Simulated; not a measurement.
# What PBE and CCSD(T) cost for Be3S3

Be3S3 has 6 atoms, and is taken here with a charge of +1 and with spin multiplicity 2. A run at the CCSD(T)/def2-TZVPP level (183 basis functions) finished in 7.0 min, on 4 threads of an Arm Neoverse V1, building on an earlier run.

Neighbour distances: S–S 2.25 Å, Be–S 1.87 to 2.11 Å, Be–Be 2.31 to 2.36 Å. Single points, run with an electronic-structure code. Settings: unrestricted; no search from other starts; started from an earlier run. Each one ran with 4 threads of an Arm Neoverse V1.

| Method | Basis | Energy (hartree) | Correlation energy (hartree) | Wall time | Notes |
| --- | --- | --- | --- | --- | --- |
| LDA | def2-TZVP (168 functions) | −1233.98704 | – | 1.6 s |  |
| PBE-D4 | def2-TZVP (168 functions) | −1238.10562 | – | 3.3 s | also forces |
| r²SCAN-D4 | def2-TZVP (168 functions) | −1238.59367 | – | 8.0 s |  |
| LC-ωPBE | def2-TZVP (168 functions) | −1238.26939 | – | 4.3 s |  |
| PBE0-D4 | def2-TZVP (168 functions) | −1238.21061 | – | 5.5 s |  |
| CCSD(T) | def2-TZVPP (183 functions) | −1237.17648 | −0.77607 | 7.0 min | 15 frozen orbitals |

No ratio to PBE-D4/def2-TZVP is drawn for the higher levels, since the runs differ in settings.

The CCSD(T)/def2-TZVPP run was launched with `dft run in.yaml --threads 4 --pin off --events-out ev --progress --plain --max-ram 4787MiB`.

Each time is the wall time of a single run on a host shared with other jobs, which makes it rough. The times of the program are those of a development build of December 2026. The results hold for the settings shown, and need not be converged.
